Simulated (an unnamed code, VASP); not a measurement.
# How long does r²SCAN take for Ba2ZnBi2?

The system is a crystal of composition Ba2ZnBi2. A relaxation of cell and atoms at the r²SCAN+rVV10 level (5 atoms, 6×6×6 k mesh) needed 5.9 h in VASP, with 1 MPI rank on an Intel Xeon (Emerald Rapids).

Starting cell: 5 atoms, space group Immm, edges of 6.677 Å, angles of 138.5°, 115.4° and 79.7°, 34.59 Å³ per atom. Relaxation of cell and atoms, run with VASP 6.6.1. Settings: plane waves to 550 eV with PAW (Ba_sv, Bi_d, Zn); a 6×6×6 k mesh; no spin polarisation. r²SCAN+rVV10 took 5.9 h with 1 MPI rank on an Intel Xeon (Emerald Rapids). Result: relaxed volume 35.85 Å³/atom, no gap.

The time of r²SCAN+rVV10 includes a first relaxation with PBE, which took 2.0 h.

Starting cell: 5 atoms, space group Immm, edges of 7.279 Å, angles of 146.6°, 112.7° and 77.3°, 38.43 Å³ per atom. Relaxation of cell and atoms, run with the unnamed code. Settings: plane waves to 420 eV with PAW; a 6×6×6 k mesh; no spin polarisation; PBEsol. Result: relaxed volume 34.59 Å³/atom, no gap.

Each step of the r²SCAN+rVV10 run was launched with `mpirun -np 1 vasp_std > vasp.out`.

Each time is the wall time of a single run on a shared host, where other jobs can slow it. The results hold for the settings shown, and need not be converged.
